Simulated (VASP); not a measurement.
# Timings for MgTiAs3: PBE and HSE06

The system is a crystal of composition MgTiAs3. A run at the HSE06 level (10 atoms, 2×3×2 k mesh) finished in 23 min in VASP, with 1 MPI rank on an Intel Xeon.

Cell: 10 atoms, space group R-3, edges of 6.182, 6.182 and 6.697 Å, angles of 62.5°, 90° and 60°, 18.76 Å³ per atom. Single points with forces and stress, run with VASP 6.6.1. Settings: no spin polarisation.
- PBE (plane waves to 600 eV with PAW (As, Mg, Ti_sv); 6×6×6 mesh): 6.3 min with 1 MPI rank on an AMD EPYC (Zen 5); no gap, pressure 19.5 GPa, largest force 3.359 eV/Å
- HSE06 (plane waves to 520 eV with PAW (As, Mg, Ti_sv); 2×3×2 mesh; PRECFOCK = Fast; symmetry off): 23 min with 1 MPI rank on an Intel Xeon; no gap, pressure 17.6 GPa, largest force 3.777 eV/Å

No ratio is drawn from the two times, since the runs differ in hardware and settings. The forces show that the atoms are well away from equilibrium. The time of HSE06 includes a first step with PBE, which took 75 s.

Each step of the HSE06 run was launched with `mpirun -np 1 vasp_std > vasp.out`.

Times are wall-clock times, each measured once on a shared host, where other jobs can slow it. The 2×3×2 mesh is coarse, and a denser one would cost more. Results belong to these settings; their convergence is not shown here.
